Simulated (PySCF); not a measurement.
# C6H9GdN3 at 4 levels of theory: results, times and hardware

C6H9GdN3 has 19 atoms, and is taken here with a charge of +3 and with spin multiplicity 1. A run at the CAM-B3LYP level (204 basis functions) took 21 s in PySCF, on 4 threads of an Arm Neoverse V2, building on an earlier run.

Neighbour distances: Gd–N 2.31 Å, C–N 1.18 Å, C–C 1.44 Å, C–H 1.11 Å. Single points with forces, computed with PySCF 2.14.0. Settings: Gd lcecp-1-SVP with ECP53, N def2-SVP, C def2-SVP, H def2-SVP (204 functions); density fitting; 7 f electrons in the core, outside the multiplicity; started from an earlier run. Each run used 4 threads of an Arm Neoverse V2.

| Method | Energy (hartree) | HOMO–LUMO gap (eV) | Wall time |
| --- | --- | --- | --- |
| BP86 | −433.01797 | 4.76 | 16 s |
| revPBE | −432.90968 | 4.69 | 14 s |
| CAM-B3LYP | −432.71634 | 9.07 | 21 s |
| ωB97X | −432.86107 | 11.54 | 22 s |

No ratio to BP86 is drawn for CAM-B3LYP or ωB97X, because of a start from an earlier run.

The CAM-B3LYP run was launched with `OMP_NUM_THREADS=4 python run.py`.

Times are wall-clock times, each measured once on a shared host, where other jobs can slow it. The results hold for the settings shown, and need not be converged.
